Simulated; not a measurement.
# What PBE and r²SCAN cost for LiMg2Ir

The system is a crystal of composition LiMg2Ir. A relaxation of cell and atoms at the r²SCAN level (4 atoms, 12×12×12 k mesh) needed 48 s, on 1 thread of an Arm Neoverse V1.

Starting cell: 4 atoms, space group Fm-3m, edges of 4.461 Å, angles of 60°, 15.70 Å³ per atom. Relaxations of cell and atoms, computed with an electronic-structure code. Settings: a 12×12×12 k mesh; no spin polarisation.
- PBE (plane waves to 420 eV with PAW): 22 s on 1 thread of an AMD EPYC 7R43 (Zen 3); relaxed volume 16.11 Å³/atom, no gap
- r²SCAN (plane waves to 500 eV with PAW): 48 s on 1 thread of an Arm Neoverse V1; relaxed volume 15.75 Å³/atom, no gap

No cost ratio is given, since the runs differ in hardware and settings.

The r²SCAN run was launched with `dft run input.yaml --threads 1 --pin off --max-ram 2560MiB --backend cpu --events-out ev --progress --plain --runs-dir out`.

Times are wall-clock times, each measured once on a shared host, where other jobs can slow it. The program was a development build of December 2026, and later builds may differ in speed. Results belong to these settings; their convergence is not shown here.
